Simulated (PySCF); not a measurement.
# C3H11AsBP: results and run times by method

C3H11AsBP (SMILES CC(C)[AsH]BP) has 17 atoms, and is taken here as neutral and with spin multiplicity 1. A TDDFT calculation at the PBE0/def2-SVPD level (230 basis functions) needed 74 s in PySCF, on 1 thread of an Arm Neoverse N1. Every run below took under five minutes.

Neighbour distances include: C–As 2.03 Å, B–As 2.00 Å, B–P 1.86 Å, C–C 1.52 Å. TDDFT calculations with polarisability, run with PySCF 2.14.0 (with in-house routines). Settings: def2-SVPD (230 functions); density fitting. Hardware for each run: 1 thread of an Arm Neoverse N1.
- OPBE (1 singlet): 69 s; lowest singlet excitation 3.74 eV, HOMO–LUMO gap 3.32 eV
- PBE0 (6 singlets and 2 triplets): 74 s; lowest singlet excitation 4.02 eV, HOMO–LUMO gap 5.11 eV

No ratio is drawn from the two times, since the runs differ in settings.

Times are wall-clock times, each measured once on a shared host, where other jobs can slow it. The results hold for the settings shown, and need not be converged.
